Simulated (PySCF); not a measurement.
# C3H12GaOSi at 2 levels of theory: results, times and hardware

C3H12GaOSi (SMILES C[Si](C)(C)[O][GaH3-]) has 18 atoms, and is taken here with a charge of −1 and with spin multiplicity 1. An NMR calculation at the PBE0/pcSseg-1 level (193 basis functions) needed 32 s in PySCF, on 1 thread of an Arm Neoverse V1. Every run below took under a minute.

Neighbour distances include: Ga–O 1.83 Å, Si–O 1.59 Å, Si–C 1.92 Å, Ga–H 1.56 Å. NMR calculations, run with PySCF 2.14.0 (with in-house routines). Settings: density fitting. Each one ran with 1 thread of an Arm Neoverse V1.

| Method | Basis | Mean C shielding (ppm) | Mean H shielding (ppm) | HOMO–LUMO gap (eV) | Wall time | Notes |
| --- | --- | --- | --- | --- | --- | --- |
| B97-D | STO-3G (59 functions) | 229.2 | 32.98 | 1.71 | 13 s |  |
| PBE0 | pcSseg-1 (193 functions) | 183.4 | 31.00 | 6.73 | 32 s | also field gradients |

No ratio is drawn from the two times, since the runs differ in settings.

Times are wall-clock times, each measured once on a host shared with other jobs, which makes it rough. The results hold for the settings shown, and need not be converged.
